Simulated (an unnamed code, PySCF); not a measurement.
# Timings for C3H9B2N: KT2, CCSD(T) and more

C3H9B2N (SMILES BN(C)BC=C) has 15 atoms, and is taken here as neutral and with spin multiplicity 1. A run at the CCSD(T)/def2-SVP level (129 basis functions) finished in 29 s in the unnamed code, on 2 threads of an Intel Xeon at 2.7 GHz.

Neighbour distances include: C–N 1.46 Å, B–N 1.41 to 1.42 Å, C–C 1.33 Å, B–C 1.56 Å. TDDFT calculations with polarisability, computed with PySCF 2.14.0 (with in-house routines). Settings: density fitting. Each run used 1 thread of an Arm Neoverse V1.

| Method | Basis | Lowest singlet excitation (eV) | HOMO–LUMO gap (eV) | Notes |
| --- | --- | --- | --- | --- |
| KT2 | 6-31G (72 functions) | 5.17 | 4.45 | 1 singlet and 5 triplets |
| PBE0 | def2-SVPD (192 functions) | 5.52 | 6.40 | 6 singlets and 2 triplets |

Another geometry was used too. Neighbour distances include: C–N 1.47 Å, C–C 1.35 Å, B–N 1.42 to 1.44 Å, B–C 1.55 Å. Single points, run with the unnamed code. Hardware for each run: 2 threads of an Intel Xeon at 2.7 GHz.

| Method | Basis | Energy (hartree) | Correlation energy (hartree) | Wall time | Notes |
| --- | --- | --- | --- | --- | --- |
| MP2 | def2-TZVPP (312 functions) | −223.68857 | −0.90648 | 18 s | 6 frozen orbitals |
| CCSD(T) | def2-SVP (129 functions) | −223.37709 | −0.83916 | 29 s | 6 frozen orbitals |

No cost ratio is given, since the runs differ in settings.

Another geometry was used too. Neighbour distances include: C–N 1.46 Å, C–C 1.33 Å, B–N 1.41 to 1.42 Å, B–C 1.56 Å. Single point, computed with the unnamed code. Settings: def2-SVP (129 functions); no search from other starts. r²SCAN-D4 took 2.8 s on 2 threads of an Intel Xeon at 2.7 GHz. Result: energy −223.89786 hartree.

The CCSD(T)/def2-SVP run was launched with `dft run input.yaml --threads 2 --pin off --max-ram 4350MiB --events-out events.jsonl --progress --plain --runs-dir runs`.

Each time is the wall time of a single run on a host shared with other jobs, which makes it rough. The times of the unnamed code are those of a development build of December 2026. Unless noted, its times include a search for a lower state from other starts. The results hold for the settings shown, and need not be converged.
